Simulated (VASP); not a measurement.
# The cost of calculations on NaCuN

The system is a crystal of composition NaCuN. A run at the r²SCAN level (6 atoms, 7×7×2 k mesh) took 4.4 min in VASP, with 1 MPI rank on an Intel Xeon Platinum 8488C (Sapphire Rapids). Every run below took under five minutes.

Cell: 6 atoms, space group P6_3mc, edges of 3.010, 3.010 and 9.845 Å, angles of 90°, 90° and 60°, 12.88 Å³ per atom. Single points with forces and stress, run with VASP 6.6.1. Settings: plane waves to 520 eV with PAW (Cu, N, Na_pv); a 7×7×2 k mesh; no spin polarisation. Each run used 1 MPI rank on an Intel Xeon Platinum 8488C (Sapphire Rapids).

| Method | Gap (eV) | Pressure (GPa) | Largest force (eV/Å) | Wall time |
| --- | --- | --- | --- | --- |
| RPBE | none | 8.1 | 1.941 | 1.8 min |
| r²SCAN | none | 1.0 | 2.270 | 4.4 min |

On like hardware and at like settings, r²SCAN took about 2.5 times as long as RPBE. The forces show that the atoms are well away from equilibrium. The time of r²SCAN includes a first step with PBE, which took 86 s.

Each step of the r²SCAN run was launched with `mpirun -np 1 vasp_std > vasp.out`.

Times are wall-clock times, each measured once on a host shared with other jobs, which makes it rough. Results belong to these settings; their convergence is not shown here.
